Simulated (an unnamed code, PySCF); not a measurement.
# Timings for WHF5: PBE, CCSD(T) and more

WHF5 has 7 atoms, and is taken here as neutral and with spin multiplicity 1. A run at the CCSD(T)/def2-SVP level (107 basis functions) took 4.8 min in PySCF, on 2 threads of an Arm Neoverse V1.

Neighbour distances: W–F 1.84 to 1.85 Å, W–H 1.69 Å. Single points, run with PySCF 2.14.0. Settings: density fitting; core potential. Each run used 2 threads of an Arm Neoverse V1.

| Method | Basis | Energy (hartree) | Correlation energy (hartree) | HOMO–LUMO gap (eV) | Dipole (D) | Wall time | Notes |
| --- | --- | --- | --- | --- | --- | --- | --- |
| PBE-D4 | def2-TZVPP (225 functions) | −566.95779 | – | 3.76 | 0.40 | 26 s |  |
| SVWN5 | def2-TZVPP (225 functions) | −564.13860 | – | 3.61 | 0.49 | 20 s |  |
| r²SCAN-D4 | def2-TZVPP (225 functions) | −567.21772 | – | 4.21 | 0.45 | 53 s |  |
| B3LYP-D4 | def2-TZVPP (225 functions) | −567.39194 | – | 5.68 | 0.58 | 21 s |  |
| PBE0-D4 | def2-TZVPP (225 functions) | −566.87225 | – | 6.15 | 0.61 | 21 s |  |
| ωB97M-V | def2-TZVPP (225 functions) | −567.14138 | – | 10.77 | 0.64 | 96 s |  |
| PBE-QIDH | def2-TZVPP (225 functions) | −566.68875 | – | – | – | 24 s | 6 frozen orbitals |
| MP2 | def2-TZVPP (225 functions) | −566.27968 | −1.72209 | – | – | 8.7 s | 6 frozen orbitals |
| CCSD(T) | def2-SVP (107 functions) | −565.18798 | −1.31243 | – | – | 4.8 min | 6 frozen orbitals |

On like hardware and at like settings, ωB97M-V/def2-TZVPP took about 3.7 times as long as PBE-D4/def2-TZVPP, PBE-QIDH/def2-TZVPP about as long and MP2/def2-TZVPP about 0.33 times. A ratio under one can come from fewer iterations or a quieter host. No ratio to PBE-D4/def2-TZVPP is drawn for CCSD(T)/def2-SVP, since the runs differ in settings.

Neighbour distances at the start: W–F 1.85 Å, W–H 1.72 Å. Geometry optimisations, run with the unnamed code. Settings: core potential.

| Method | Basis | Energy (hartree) | Dipole (D) |
| --- | --- | --- | --- |
| PBE | def2-SVP (107 functions) | −566.30397 | 0.23 |
| HF | def2-SVP (107 functions) | −563.86806 | 0.73 |
| PBE0 | def2-mTZVP (134 functions) | −566.78297 | 0.23 |

No ratio to PBE/def2-SVP is drawn for PBE0/def2-mTZVP, since the runs differ in hardware and settings.

The CCSD(T)/def2-SVP run was launched with `python input.py`.

Times are wall-clock times, each measured once on a host shared with other jobs, which makes it rough. Results belong to these settings; their convergence is not shown here.
